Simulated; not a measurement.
# Ga2Ge2O3: results and run times by method

The system is a periodic cell of composition Ga2Ge2O3. A run at the r²SCAN level (7 atoms, 12×12×2 k mesh) finished in 3.8 min, on 1 thread of an AMD EPYC 9R45 (Zen 5). Every run below took under five minutes.

Cell: 7 atoms, space group P1, edges of 3.024, 3.076 and 14.401 Å, angles of 90.3°, 90.6° and 119.4°, 16.67 Å³ per atom. Single points with forces and stress, run with an electronic-structure code. Settings: no spin polarisation. Each one ran with 1 thread of an AMD EPYC 9R45 (Zen 5).

| Method | Basis | k mesh | Gap (eV) | Pressure (GPa) | Largest force (eV/Å) | Wall time | Notes |
| --- | --- | --- | --- | --- | --- | --- | --- |
| PBE | PAW, 420 eV | 8×8×2 | none | −0.1 | 0.073 | 11 s |  |
| r²SCAN | PAW, 500 eV | 12×12×2 | none | −4.4 | 0.546 | 3.8 min | also bands on a path, DOS, Bader charges and populations |

No cost ratio is given, since the runs differ in settings.

The r²SCAN run was launched with `dft run input.yaml --threads 1 --pin off --max-ram 2560MiB --backend cpu --events-out ev --progress --plain --runs-dir out`.

Times are wall-clock times, each measured once on a host shared with other jobs, which makes it rough. The times of the program are those of a development build of December 2026. The results hold for the settings shown, and need not be converged.
